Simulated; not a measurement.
# Timings for ZrSiH6O4: PBE0, CCSD(T) and more

ZrSiH6O4 has 12 atoms, and is taken here as neutral and with spin multiplicity 1. A run at the CCSD(T)/def2-SVP level (135 basis functions) finished in 19 s, on 2 threads of an AMD EPYC 9R45 (Zen 5).

Neighbour distances include: Zr–Si 2.95 Å, Zr–O 1.90 to 2.42 Å, Si–O 1.63 to 1.70 Å, Zr–H 1.86 to 1.87 Å. Single points, run with an electronic-structure code. Settings: core potential. Each run used 2 threads of an AMD EPYC 9R45 (Zen 5).

| Method | Basis | Energy (hartree) | Correlation energy (hartree) | HOMO–LUMO gap (eV) | Dipole (D) | Wall time | Notes |
| --- | --- | --- | --- | --- | --- | --- | --- |
| PBE0 | def2-SVPD (198 functions) | −640.53469 | – | 6.19 | 3.04 | 4.2 s | also forces |
| MP2 | def2-TZVPP (306 functions) | −640.28042 | −1.43639 | – | – | 4.5 s | 9 frozen orbitals |
| CCSD(T) | def2-SVP (135 functions) | −639.48668 | −1.15670 | – | – | 19 s | 9 frozen orbitals |

No ratio to PBE0/def2-SVPD is drawn for MP2/def2-TZVPP or CCSD(T)/def2-SVP, since the runs differ in settings.

The CCSD(T)/def2-SVP run was launched with `dft run input.yaml --threads 2 --pin off --max-ram 4350MiB --events-out events.jsonl --progress --plain --runs-dir runs`.

Times are wall-clock times, each measured once on a host shared with other jobs, which makes it rough. The times of the program are those of a development build of December 2026. Unless noted, its times include a search for a lower state from other starts. Results belong to these settings; their convergence is not shown here.
